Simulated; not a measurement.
# How long does HSE06 take for BaSi23O48?

The system is a supercell of composition BaSi23O48 with a charge of −2 per cell. A relaxation of the atoms at the HSE06 level (72 atoms, 1×1×1 shifted k mesh) needed 25 s, on one NVIDIA GB200 GPU and 8 threads of an Arm Neoverse V2. Every run below took under a minute.

Starting cell: 72 atoms, edges of 9.902, 9.902 and 10.886 Å, angles of 90°, 90° and 120°, 12.84 Å³ per atom. Relaxation of the atoms, computed with an electronic-structure code. Further output: populations and analysis of states. Settings: plane waves to 420 eV with PAW; a 1×1×1 shifted k mesh; no spin polarisation; symmetry off. HSE06 took 25 s on one NVIDIA GB200 GPU and 8 threads of an Arm Neoverse V2. Result: gap 6.91 eV.

Starting cell: 72 atoms, edges of 9.902, 9.902 and 10.886 Å, angles of 90°, 90° and 120°, 12.84 Å³ per atom. Its atoms' positions may differ from those above. Relaxation of the atoms, computed with an electronic-structure code. Further output: populations. Settings: plane waves to 420 eV with PAW; a 1×1×1 shifted k mesh; no spin polarisation; symmetry off. PBEsol took 8.4 s on one NVIDIA GB200 GPU and 8 threads of an Arm Neoverse V2. Result: gap 5.08 eV.

The HSE06 run was launched with `dft run in.yaml --threads 8 --pin off --max-ram 118750MiB --runs-dir r --events-out ev --progress --plain --backend cuda --devices 0, --max-vram 170GiB`.

Each time is the wall time of a single run on a shared host, where other jobs can slow it. Other jobs may have used the GPU too. The program was a development build of December 2026, and later builds may differ in speed. Gaps lie between the cell's highest filled and lowest empty level on the k mesh. The 1×1×1 mesh is coarse, and a denser one would cost more. Results belong to these settings; their convergence is not shown here.
